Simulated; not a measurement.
The cost of calculations on Mg2Te2

Mg2Te2 has 4 atoms, and is taken here with a charge of +1 and with spin multiplicity 4, which need not be its ground state. A run at the CCSD(T)/def2-SVP level (88 basis functions) needed 11 s, on 4 threads of an Arm Neoverse V2, building on an earlier run.

Neighbour distances: Mg–Te 2.83 Å. Single points, run with an electronic-structure code. Settings: unrestricted; no search from other starts. Each one ran with 4 threads of an Arm Neoverse V2.

Method     Basis                      Energy (hartree)  Correlation energy (hartree)  Wall time  Notes
PBE-D4     def2-TZVP (164 functions)  −935.77459        –                             6.5 s      core potential; started from an earlier run
r²SCAN-D4  def2-TZVP (164 functions)  −936.19123        –                             16 s       core potential; started from an earlier run
HF         STO-3G (72 functions)      −13488.49128      –                             1.6 s
HSE06-D4   def2-TZVP (164 functions)  −935.83437        –                             6.0 s      core potential; started from an earlier run
PBE0-D4    def2-TZVP (164 functions)  −935.84721        –                             6.5 s      core potential; started from an earlier run
ωB97M-V    def2-TZVP (164 functions)  −935.94313        –                             46 s       core potential; started from an earlier run
MP2        def2-TZVP (164 functions)  −934.33475        −1.22635                      7.0 s      10 frozen orbitals; core potential; started from an earlier run
CCSD(T)    def2-SVP (88 functions)    −933.22376        −0.27941                      11 s       10 frozen orbitals; core potential; started from an earlier run

No ratio to PBE-D4/def2-TZVP is drawn for the higher levels, because of different settings or a start from an earlier run.

The CCSD(T)/def2-SVP run was launched with:
    dft run in.yaml --threads 4 --pin off --events-out ev --progress --plain --max-ram 4787MiB

Times are wall-clock times, each measured once on a host shared with other jobs, which makes it rough. The program was a development build of December 2026, and later builds may differ in speed. The results hold for the settings shown, and need not be converged.
